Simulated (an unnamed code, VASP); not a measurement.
# How long does r²SCAN take for NiO?

The system is a crystal of composition NiO. A relaxation of cell and atoms at the r²SCAN level (8 atoms, 6×6×12 k mesh) finished in 6.3 min in the unnamed code, on 2 threads of an AMD EPYC 9R45 (Zen 5).

Starting cell: 8 atoms, space group P4_2/mnm, edges of 5.549, 5.549 and 3.272 Å, angles of 90°, 12.59 Å³ per atom. Relaxation of cell and atoms, computed with the unnamed code. Further output: populations. Settings: plane waves to 500 eV with PAW; a 6×6×12 k mesh; spin-polarised. r²SCAN took 6.3 min on 2 threads of an AMD EPYC 9R45 (Zen 5). Result: relaxed volume 9.19 Å³/atom, gap 0.82 eV, net moment 8.00 μB.

Starting cell: 4 atoms, space group I4/mmm, edges of 5.006, 5.006 and 4.957 Å, angles of 33.5°, 33.5° and 33.7°, 8.45 Å³ per atom. Relaxation of cell and atoms, computed with VASP 6.6.1. Further output: populations. Settings: plane waves to 600 eV with PAW (Ni, O); a 3×3×3 k mesh; spin-polarised; PBE+U (U = 6 eV on Ni). Result: relaxed volume 9.13 Å³/atom, gap 3.51 eV.

A busy host probably lengthened the run of PBE+U.

The r²SCAN run was launched with `dft run input.yaml --threads 2 --pin off --max-ram 5120MiB --backend cpu --events-out ev --progress --plain --runs-dir out`.

Times are wall-clock times, each measured once on a host shared with other jobs, which makes it rough. The unnamed code was a development build of December 2026, and later builds may differ in speed. With spin, its times can include a search for a lower state. Gaps are read on the k mesh, which can miss the band edges. The 3×3×3 mesh is coarse, and a denser one would cost more. Some runs may not have reached the lowest state. Results belong to these settings; their convergence is not shown here.
